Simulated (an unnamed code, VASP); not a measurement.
# The cost of calculations on Si

The system is a crystal of composition Si. A relaxation of cell and atoms at the r²SCAN level (4 atoms, 10×1×8 k mesh) finished in 15 min in the unnamed code, on 1 thread of an Intel Xeon 6975P-C (Granite Rapids).

Starting cell: 4 atoms, space group Pmna, edges of 3.847, 35.636 and 4.706 Å, angles of 90°, 161.31 Å³ per atom. Relaxation of cell and atoms, run with the unnamed code. Settings: plane waves to 500 eV with PAW; a 10×1×8 k mesh; no spin polarisation. r²SCAN took 15 min on 1 thread of an Intel Xeon 6975P-C (Granite Rapids). Result: relaxed volume 152.34 Å³/atom, gap 0.39 eV.

Another cell: 8 atoms, space group Cmmm, edges of 7.447, 7.447 and 3.859 Å, angles of 90°, 90° and 128.4°, 20.96 Å³ per atom. Single point with forces, stress and fields on a grid, computed with VASP 6.6.1. Settings: plane waves to 520 eV with PAW (Si); a 6×6×10 k mesh; no spin polarisation; PBEsol. Result: gap 0.42 eV, pressure −1.6 GPa, largest force 0.010 eV/Å.

The r²SCAN run was launched with `dft run input.yaml --threads 1 --pin off --max-ram 2560MiB --backend cpu --events-out ev --progress --plain --runs-dir out`.

Times are wall-clock times, each measured once on a shared host, where other jobs can slow it. The times of the unnamed code are those of a development build of December 2026. Gaps are read on the k mesh, which can miss the band edges. The results hold for the settings shown, and need not be converged.
